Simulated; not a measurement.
# GeF at 15 levels of theory: results, times and hardware

GeF has 2 atoms, and is taken here with a charge of +1 and with spin multiplicity 3, which need not be its ground state. A run at the CCSDTQ/cc-pVDZ level (41 basis functions) finished in 30 s, on one NVIDIA H100 GPU and 2 threads of an AMD EPYC 7R13 (Zen 3). Every run below took under five minutes.

Neighbour distances: Ge–F 1.68 Å. Single points, run with an electronic-structure code. Each one ran with 1 thread of an Arm Neoverse V1.

| Method | Basis | Energy (hartree) | Correlation energy (hartree) | Wall time | Notes |
| --- | --- | --- | --- | --- | --- |
| PBE | cc-pVTZ (73 functions) | −2176.05096 | – | 6.5 s | unrestricted |
| revPBE | cc-pVTZ (73 functions) | −2176.27043 | – | 6.5 s | unrestricted |
| r²SCAN | cc-pVTZ (73 functions) | −2176.40694 | – | 5.5 s | unrestricted |
| HF | cc-pVTZ (73 functions) | −2174.48024 | – | 2.1 s | unrestricted |
| B3LYP | cc-pVTZ (73 functions) | −2176.49878 | – | 2.8 s | unrestricted |
| PBE0 | cc-pVTZ (73 functions) | −2176.10006 | – | 1.8 s | unrestricted |
| ωB97M-V | cc-pVTZ (73 functions) | −2176.32048 | – | 7.5 s | unrestricted |
| B2PLYP | cc-pVTZ (73 functions) | −2175.99988 | – | 4.2 s | 15 frozen orbitals; unrestricted |
| MP2 | def2-SVP (46 functions) | −2174.27183 | −0.22671 | 3.3 s | 15 frozen orbitals; restricted open-shell |
| RPA@PBE | cc-pVTZ (73 functions) | −2174.92457 | −0.48785 | 9.5 s | 15 frozen orbitals; unrestricted |
| FIC-NEVPT4(SD)(10,7) | STO-3G (23 functions) | −2166.38301 | – | 3.0 s | frozen core; restricted open-shell; scalar-relativistic |
| CCSD(T) | cc-pVTZ (73 functions) | −2174.78847 | −0.30822 | 17 s | 15 frozen orbitals; unrestricted |
| CCSDT(Q) | cc-pVTZ (73 functions) | −2174.78951 | −0.30926 | 1.9 min | 15 frozen orbitals; unrestricted |
| full CI | STO-3G (23 functions) | −2149.51923 | – | 1.1 s | 15 frozen orbitals; restricted open-shell |

No ratio to PBE/cc-pVTZ is drawn for the higher levels, because of different settings or searches for a lower state. CCSDT(Q)/cc-pVTZ lies 1.04 millihartree below CCSD(T)/cc-pVTZ.

Another geometry was used too. Neighbour distances: Ge–F 1.76 Å. Single points, run with an electronic-structure code. Settings: cc-pVDZ (41 functions); unrestricted.

| Method | Energy (hartree) | Correlation energy (hartree) | Wall time | Hardware | Notes |
| --- | --- | --- | --- | --- | --- |
| PBE | −2175.94581 | – | 2.4 s | 1 thread, AMD EPYC 7R13 (Zen 3) |  |
| CCSDTQ | −2174.60605 | −0.24013 | 30 s | 1 × NVIDIA H100 + 2 threads, AMD EPYC 7R13 (Zen 3) | 15 frozen orbitals |

No cost ratio is given, since the runs differ in hardware.

The CCSDTQ/cc-pVDZ run was launched with `dft run in.yaml --threads 2 --pin off --events-out ev --progress --plain --max-ram 16896MiB --backend cuda --devices 0, --max-vram 18GiB`.

Times are wall-clock times, each measured once on a shared host, where other jobs can slow it. Other jobs may have used the GPU too. The times of the program are those of a development build of December 2026. Unless noted, its times include a search for a lower state from other starts. Results belong to these settings; their convergence is not shown here.
